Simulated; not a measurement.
# The cost of calculations on K27SBr26

The system is a supercell of composition K27SBr26 with a charge of −1 per cell. A run at the r²SCAN level (54 atoms, 2×2×2 k mesh) finished in 69 s, on 4 threads of an Intel Xeon 6975P-C (Granite Rapids). Every run below took under five minutes.

Starting cell: 54 atoms, edges of 14.001 Å, angles of 60°, 35.94 Å³ per atom. Relaxation of the atoms, run with an electronic-structure code. Further output: populations and field gradients. Settings: plane waves to 420 eV with PAW; a 2×2×2 k mesh; no spin polarisation. PBE took 2.1 min on 4 threads of an Arm Neoverse V1. Result: gap 2.22 eV.

Cell: 54 atoms, edges of 14.001 Å, angles of 60°, 35.94 Å³ per atom. Its atoms' positions may differ from those above. Single point with forces, stress, populations, fields on a grid and field gradients, computed with an electronic-structure code. Settings: plane waves to 500 eV with PAW; a 2×2×2 k mesh; no spin polarisation. r²SCAN took 69 s on 4 threads of an Intel Xeon 6975P-C (Granite Rapids). Result: gap 2.68 eV, largest force 0.038 eV/Å.

The r²SCAN run was launched with `dft run input.yaml --threads 4 --pin off --max-ram 8192MiB --backend cpu --events-out ev --progress --plain --runs-dir out`.

Each time is the wall time of a single run on a shared host, where other jobs can slow it. The program was a development build of December 2026, and later builds may differ in speed. Gaps lie between the cell's highest filled and lowest empty level on the k mesh. Results belong to these settings; their convergence is not shown here.
